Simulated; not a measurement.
# Timings for CH8BN2: r²SCAN, CCSD(T) and more

CH8BN2 (SMILES C[BH-]([NH])[NH3+]) has 12 atoms, and is taken here as neutral and with spin multiplicity 2. A run at the CCSD(T)/def2-SVP level (96 basis functions) took 27 s, on 2 threads of an Arm Neoverse V1. Every run below took under a minute.

Neighbour distances include: B–N 1.48 to 1.68 Å, B–C 1.62 Å, N–H 1.02 to 1.03 Å, C–H 1.10 to 1.11 Å. Single points, run with an electronic-structure code. Settings: unrestricted. Each one ran with 2 threads of an Arm Neoverse V1.

| Method | Basis | Energy (hartree) | Correlation energy (hartree) | Dipole (D) | Wall time | Notes |
| --- | --- | --- | --- | --- | --- | --- |
| PBE0 | def2-TZVPD (220 functions) | −177.10863 | – | 3.99 | 9.9 s | also forces |
| MP2 | def2-TZVPP (236 functions) | −176.87817 | −0.70313 | – | 8.1 s | 4 frozen orbitals |
| CCSD(T) | def2-SVP (96 functions) | −176.61246 | −0.63924 | – | 27 s | 4 frozen orbitals |

No ratio to PBE0/def2-TZVPD is drawn for MP2/def2-TZVPP or CCSD(T)/def2-SVP, since the runs differ in settings.

Another geometry was used too. Neighbour distances include: B–N 1.43 to 1.70 Å, B–C 1.65 Å, N–H 1.01 Å, C–H 1.09 Å. Single point, computed with an electronic-structure code. Settings: def2-SVP (96 functions); unrestricted; no search from other starts. r²SCAN-D4 took 2.9 s on 2 threads of an Arm Neoverse V1. Result: energy −177.01235 hartree.

The CCSD(T)/def2-SVP run was launched with `dft run input.yaml --threads 2 --pin off --max-ram 4350MiB --events-out events.jsonl --progress --plain --runs-dir runs`.

Each time is the wall time of a single run on a host shared with other jobs, which makes it rough. The program was a development build of December 2026, and later builds may differ in speed. Unless noted, its times include a search for a lower state from other starts. The results hold for the settings shown, and need not be converged.
